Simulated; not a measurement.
The cost of calculations on C2H6CrNO2

C2H6CrNO2 has 12 atoms, and is taken here as neutral and with spin multiplicity 4, which need not be its ground state. A run at the B2PLYP/def2-SVP level (131 basis functions) needed 39 s, on 1 thread of an AMD EPYC 7R13 (Zen 3). Every run below took under five minutes.

Neighbour distances: Cr–O 1.58 Å, Cr–N 2.05 Å, C–N 1.43 Å, C–H 1.10 to 1.11 Å. Single points, computed with an electronic-structure code. Settings: def2-SVP (131 functions); unrestricted. Each run used 1 thread of an AMD EPYC 7R13 (Zen 3).

Method   Energy (hartree)  Wall time  Notes
PBE      −1328.59743       13 s
r²SCAN   −1328.96408       19 s
B3LYP    −1329.13271       11 s
PBE0     −1328.56749       13 s
ωB97M-V  −1328.90073       46 s
B2PLYP   −1328.56248       39 s       14 frozen orbitals

No ratio to PBE is drawn for the higher levels, because of searches for a lower state.

Neighbour distances at the start: Cr–O 1.55 Å, Cr–N 1.79 Å, C–N 1.44 Å, C–H 1.09 to 1.10 Å. Geometry optimisation, computed with an electronic-structure code. Settings: def2-SVP (131 functions); unrestricted. PBE0 took 2.8 min on one NVIDIA H100 GPU and 1 thread of an AMD EPYC 7R13 (Zen 3). Result: energy −1328.56749 hartree, dipole 8.40 D.

The B2PLYP run was launched with:
    dft run in.yaml --threads 1 --pin off --events-out ev --progress --plain --max-ram 8192MiB --backend cpu

Each time is the wall time of a single run on a shared host, where other jobs can slow it. Other jobs may have used the GPU too. The program was a development build of December 2026, and later builds may differ in speed. Unless noted, its times include a search for a lower state from other starts. Results belong to these settings; their convergence is not shown here.
